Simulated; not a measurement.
# Timings for C6H2I2OS: revPBE, PBE0 and more

C6H2I2OS (SMILES O=C1C(I)=CC(=S)C=C1I) has 12 atoms, and is taken here as neutral and with spin multiplicity 3, which need not be its ground state. A run at the PBE0/def2-SVPD level (256 basis functions) took 53 s, on 8 threads of an Arm Neoverse V2. Every run below took under a minute.

Neighbour distances include: C–I 2.09 Å, C–S 1.66 Å, C–O 1.21 Å, C–C 1.35 to 1.47 Å. Single points, computed with an electronic-structure code. Settings: unrestricted; core potential.

| Method | Basis | Energy (hartree) | Wall time | Hardware | Notes |
| --- | --- | --- | --- | --- | --- |
| revPBE-D3(BJ) | def2-mTZVP (238 functions) | −1298.48357 | 27 s | 8 threads, Intel Xeon 6975P-C (Granite Rapids) |  |
| r²SCAN-D4 | def2-SVP (178 functions) | −1298.27161 | 8.7 s | 8 threads, AMD EPYC 7R43 (Zen 3) | no search from other starts |

No ratio is drawn from the two times, since the runs differ in hardware and settings.

Another geometry was used too. Neighbour distances include: C–I 2.08 Å, C–S 1.64 Å, C–O 1.21 Å, C–C 1.35 to 1.49 Å. Single point, computed with an electronic-structure code. Settings: def2-SVPD (256 functions); unrestricted; core potential. PBE0 took 53 s on 8 threads of an Arm Neoverse V2. Result: energy −1297.78390 hartree.

The PBE0/def2-SVPD run was launched with `dft run input.yaml --threads 8 --pin off --max-ram 13920MiB --events-out events.jsonl --progress --plain --runs-dir runs`.

Each time is the wall time of a single run on a host shared with other jobs, which makes it rough. The times of the program are those of a development build of December 2026. Unless noted, its times include a search for a lower state from other starts. The results hold for the settings shown, and need not be converged.
